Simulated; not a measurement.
# Nb4O5: results and run times by method

The system is a crystal of composition Nb4O5. A relaxation of cell and atoms at the r²SCAN level (18 atoms, 5×5×7 k mesh) needed 98 s, on 6 threads of an Intel Xeon Platinum 8259CL (Cascade Lake).

Starting cell: 18 atoms, space group P4_2/nmc, edges of 6.651, 6.651 and 4.814 Å, angles of 90°, 11.83 Å³ per atom. Relaxations of cell and atoms, run with an electronic-structure code. Settings: no spin polarisation.

| Method | Basis | k mesh | Relaxed volume (Å³/atom) | Gap (eV) | Wall time | Hardware |
| --- | --- | --- | --- | --- | --- | --- |
| PBE | PAW, 420 eV | 4×4×4 | 12.01 | none | 5.4 min | 1 thread, Intel Xeon at 2.5 GHz (Skylake/Cascade Lake) |
| r²SCAN | PAW (an earlier set), 500 eV | 5×5×7 | 11.86 | none | 98 s | 6 threads, Intel Xeon Platinum 8259CL (Cascade Lake) |

No cost ratio is given, since the runs differ in hardware and settings.

The r²SCAN run was launched with `dft run input.yaml --threads 6 --pin off --max-ram 14336MiB --backend cpu --events-out ev --progress --plain --runs-dir out`.

Times are wall-clock times, each measured once on a shared host, where other jobs can slow it. The times of the program are those of a development build of December 2026. The results hold for the settings shown, and need not be converged.
